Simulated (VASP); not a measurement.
# How long does r²SCAN take for AgCuS2?

The system is a crystal of composition AgCuS2. A run at the r²SCAN+U level (8 atoms, 4×8×3 k mesh) took 41 min in VASP, with 1 MPI rank on an Intel Xeon.

Cell: 8 atoms, space group R3m, edges of 7.846, 3.461 and 7.846 Å, angles of 90°, 127.6° and 63.8°, 17.51 Å³ per atom. Single point with forces, stress and populations, run with VASP 6.6.1. Settings: plane waves to 660 eV with PAW (Ag, Cu, S); a 4×8×3 k mesh; spin-polarised. r²SCAN+U (U = 5.94 eV on Cu) took 41 min with 1 MPI rank on an Intel Xeon. Result: no gap, pressure −0.2 GPa, largest force 0.351 eV/Å, net moment 0.14 μB.

The time of r²SCAN+U includes a first step with PBE, which took 11 min.

Another cell: 4 atoms, space group R3m, edges of 3.547, 3.547 and 7.239 Å, angles of 75.8°, 104.2° and 120°, 18.91 Å³ per atom. Single point with forces, stress and populations, run with VASP 6.6.1. Settings: plane waves to 520 eV with PAW (Ag, Cu, S); a 6×6×6 k mesh; noncollinear spin. PBEsol+SOC took 32 min with 1 MPI rank on an Intel Xeon. Result: pressure −7.6 GPa, largest force 0.332 eV/Å.

Each step of the r²SCAN+U run was launched with `mpirun -np 1 vasp_std > vasp.out`.

Times are wall-clock times, each measured once on a host shared with other jobs, which makes it rough. The results hold for the settings shown, and need not be converged.
